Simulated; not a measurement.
What PBE and HSE06 cost for TiNI

The system is a crystal of composition TiNI. A run at the HSE06 level (6 atoms, 4×4×2 k mesh) took 1.7 min, on 4 threads of an Arm Neoverse V1. Every run below took under five minutes.

Cell: 6 atoms, space group Pmmn, edges of 3.523, 3.928 and 9.021 Å, angles of 90°, 20.81 Å³ per atom. Single points with forces, stress and bands on a path, run with an electronic-structure code. Settings: no spin polarisation. Each one ran with 4 threads of an Arm Neoverse V1.

Method  Basis        k mesh  Gap (eV)  Pressure (GPa)  Largest force (eV/Å)  Wall time
PBE     PAW, 420 eV  8×6×4   none      2.1             0.113                 5.8 s
r²SCAN  PAW, 500 eV  8×6×4   0.07      1.0             0.010                 15 s
HSE06   PAW, 420 eV  4×4×2   0.56      −0.3            0.185                 1.7 min

No ratio to PBE is drawn for r²SCAN or HSE06, since the runs differ in settings.

Starting cell: 6 atoms, space group Pmmn, edges of 3.515, 3.941 and 8.955 Å, angles of 90°, 20.68 Å³ per atom. Relaxations of cell and atoms, computed with an electronic-structure code. Settings: no spin polarisation.

Method  Basis                         k mesh  Relaxed volume (Å³/atom)  Gap (eV)  Wall time  Hardware
PBE     PAW, 420 eV                   6×4×2   22.30                     0.11      39 s       1 thread, virtual AMD Turin (Zen 5)
r²SCAN  PAW (an earlier set), 500 eV  8×8×4   21.66                     0.11      2.3 min    2 threads, Intel Xeon Platinum 8488C (Sapphire Rapids)

No ratio is drawn from the two times, since the runs differ in hardware and settings.

The HSE06 run was launched with:
    dft run input.yaml --threads 4 --pin off --max-ram 4608MiB --backend cpu --events-out ev --progress --plain --runs-dir out

Times are wall-clock times, each measured once on a host shared with other jobs, which makes it rough. The program was a development build of December 2026, and later builds may differ in speed. Gaps are read on the k mesh, which can miss the band edges. Results belong to these settings; their convergence is not shown here.
